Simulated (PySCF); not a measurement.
# Timings for C2H6S2Si: B97-2 and PBE0

C2H6S2Si (SMILES C1CS[SiH2]S1) has 11 atoms, and is taken here as neutral and with spin multiplicity 1. An NMR calculation at the PBE0/pcSseg-1 level (136 basis functions) took 9.9 s in PySCF, on 1 thread of an Arm Neoverse V2. Every run below took under a minute.

Neighbour distances include: Si–S 2.15 Å, C–S 1.83 Å, C–C 1.51 Å, Si–H 1.49 Å. NMR calculations, computed with PySCF 2.14.0 (with in-house routines). Settings: density fitting. Each run used 1 thread of an Arm Neoverse V2.
- B97-2 (pcSseg-2, 285 functions): 30 s; mean C shielding 140.3 ppm, mean H shielding 27.62 ppm, HOMO–LUMO gap 6.36 eV
- PBE0 (pcSseg-1, 136 functions; also field gradients): 9.9 s; mean C shielding 143.2 ppm, mean H shielding 27.67 ppm, HOMO–LUMO gap 6.85 eV

No cost ratio is given, since the runs differ in settings.

Times are wall-clock times, each measured once on a host shared with other jobs, which makes it rough. The results hold for the settings shown, and need not be converged.
